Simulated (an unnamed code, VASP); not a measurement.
# TaBi at 2 levels of theory: results, times and hardware

The system is a crystal of composition TaBi. A relaxation of cell and atoms at the r²SCAN level (2 atoms, 6×6×6 k mesh) finished in 34 s in the unnamed code, on 1 thread of an Intel Xeon at 2.5 GHz (Skylake/Cascade Lake).

Starting cell: 2 atoms, space group Fm-3m, edges of 3.751 Å, angles of 60°, 18.66 Å³ per atom. Relaxation of cell and atoms, computed with the unnamed code. Settings: plane waves to 500 eV with PAW; a 6×6×6 k mesh; no spin polarisation. r²SCAN took 34 s on 1 thread of an Intel Xeon at 2.5 GHz (Skylake/Cascade Lake). Result: relaxed volume 24.32 Å³/atom, no gap.

Starting cell: 2 atoms, space group Fm-3m, edges of 4.200 Å, angles of 60°, 26.20 Å³ per atom. Relaxation of cell and atoms, run with VASP 6.6.1. Settings: plane waves to 600 eV with PAW (Bi_d, Ta_pv); a 12×12×12 k mesh; no spin polarisation; PBE with 1 MPI rank on an AMD EPYC 9R45 (Zen 5). Result: relaxed volume 24.77 Å³/atom, no gap.

The r²SCAN run was launched with `dft run input.yaml --threads 1 --pin off --max-ram 2560MiB --backend cpu --events-out ev --progress --plain --runs-dir out`.

Each time is the wall time of a single run on a host shared with other jobs, which makes it rough. The unnamed code was a development build of December 2026, and later builds may differ in speed. Results belong to these settings; their convergence is not shown here.
